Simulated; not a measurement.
The cost of calculations on ZnSe3

The system is a crystal of composition ZnSe3. A run at the r²SCAN level (16 atoms, 6×6×6 k mesh) took 2.4 min, on 1 thread of an Arm Neoverse V1. Every run below took under five minutes.

Starting cell: 16 atoms, space group Im-3, edges of 7.898 Å, angles of 109.5°, 23.70 Å³ per atom. Relaxation of cell and atoms, run with an electronic-structure code. Settings: plane waves to 420 eV with PAW; a 3×3×3 k mesh; no spin polarisation. PBE took 1.8 min on 1 thread of an Arm Neoverse V1. Result: relaxed volume 24.49 Å³/atom, no gap.

Another cell: 16 atoms, space group Im-3, edges of 7.991 Å, angles of 109.5°, 24.55 Å³ per atom. Single point with forces and stress, run with an electronic-structure code. Settings: plane waves to 500 eV with PAW; a 6×6×6 k mesh; no spin polarisation. r²SCAN took 2.4 min on 1 thread of an Arm Neoverse V1. Result: no gap, pressure −1.8 GPa, largest force 0.263 eV/Å.

The r²SCAN run was launched with:
    dft run input.yaml --threads 1 --pin off --max-ram 2560MiB --backend cpu --events-out ev --progress --plain --runs-dir out

Each time is the wall time of a single run on a shared host, where other jobs can slow it. The times of the program are those of a development build of December 2026. The results hold for the settings shown, and need not be converged.
